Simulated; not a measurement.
# The cost of calculations on BeIn31O47

The system is a supercell of composition BeIn31O47 with a charge of +1 per cell. A run at the HSE06 level (79 atoms, 1×1×1 k mesh) finished in 2.4 min, on 8 threads of an Intel Xeon Platinum 8259CL (Cascade Lake). Every run below took under five minutes.

Cell: 79 atoms, edges of 10.289 Å, angles of 90°, 13.79 Å³ per atom. Single points with forces, run with an electronic-structure code. Settings: no spin polarisation. Each one ran with 8 threads of an Intel Xeon Platinum 8259CL (Cascade Lake).
- PBE (plane waves to 420 eV with PAW (an earlier set); 1×1×1 shifted mesh): 17 s; gap 1.69 eV, largest force 0.075 eV/Å
- r²SCAN (plane waves to 500 eV with PAW (an earlier set); 1×1×1 mesh): 19 s; gap 1.13 eV, largest force 0.250 eV/Å
- HSE06 (plane waves to 420 eV with PAW (an earlier set); 1×1×1 mesh): 2.4 min; gap 2.14 eV, largest force 0.378 eV/Å

No ratio to PBE is drawn for r²SCAN or HSE06, since the runs differ in settings.

The HSE06 run was launched with `dft run input.yaml --threads 8 --pin off --max-ram 19783MiB --backend cpu --events-out ev --progress --plain --runs-dir out`.

Each time is the wall time of a single run on a host shared with other jobs, which makes it rough. The program was a development build of December 2026, and later builds may differ in speed. Gaps lie between the cell's highest filled and lowest empty level on the k mesh. Results belong to these settings; their convergence is not shown here.
